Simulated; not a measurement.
# CH3F2Sb: results and run times by method

CH3F2Sb (SMILES [CH3][Sb]([F])[F]) has 7 atoms, and is taken here as neutral and with spin multiplicity 1. A run at the ωB97M-V/def2-QZVP level (343 basis functions) finished in 55 s, on 2 threads of an Intel Xeon at 2.5 GHz (Skylake/Cascade Lake). Every run below took under a minute.

Neighbour distances: Sb–F 1.91 Å, C–Sb 2.13 Å, C–H 1.09 Å. Single points, computed with an electronic-structure code.
- PBE (def2-QZVP, 343 functions; core potential): 3.9 s on 2 threads of an Arm Neoverse V2; energy −479.80050 hartree, HOMO–LUMO gap 4.59 eV
- HF (def2-SVP, 83 functions; core potential; also forces): 8.7 s on 1 thread of an Arm Neoverse N1; energy −477.59206 hartree, HOMO–LUMO gap 12.60 eV, dipole 3.97 D
- PBE0 (def2-SVP, 83 functions; core potential; also forces): 18 s on 1 thread of an Arm Neoverse N1; energy −479.46560 hartree, HOMO–LUMO gap 6.72 eV, dipole 3.39 D
- ωB97M-V (def2-QZVP, 343 functions; core potential; also forces): 55 s on 2 threads of an Intel Xeon at 2.5 GHz (Skylake/Cascade Lake); energy −479.93443 hartree, HOMO–LUMO gap 10.39 eV, dipole 3.45 D
- MP2 (def2-SVP, 83 functions; 7 frozen orbitals; core potential; also forces): 17 s on 1 thread of an Arm Neoverse N1; energy −478.22579 hartree, correlation energy −0.63373 hartree
- CCSDT(Q) (STO-6G, 45 functions; 21 frozen orbitals): 9.6 s on 1 thread of an Arm Neoverse N1; energy −6521.27745 hartree, correlation energy −0.15861 hartree

On like hardware and at like settings, MP2/def2-SVP took about as long as PBE0/def2-SVP. No ratio to PBE0/def2-SVP is drawn for CCSDT(Q)/STO-6G, since the runs differ in settings.

The ωB97M-V/def2-QZVP run was launched with `dft run input.yaml --threads 2 --pin off --max-ram 5400MiB --backend cpu --events-out ev --progress --plain --runs-dir out`.

Times are wall-clock times, each measured once on a shared host, where other jobs can slow it. The times of the program are those of a development build of December 2026. Unless noted, its times include a search for a lower state from other starts. The results hold for the settings shown, and need not be converged.
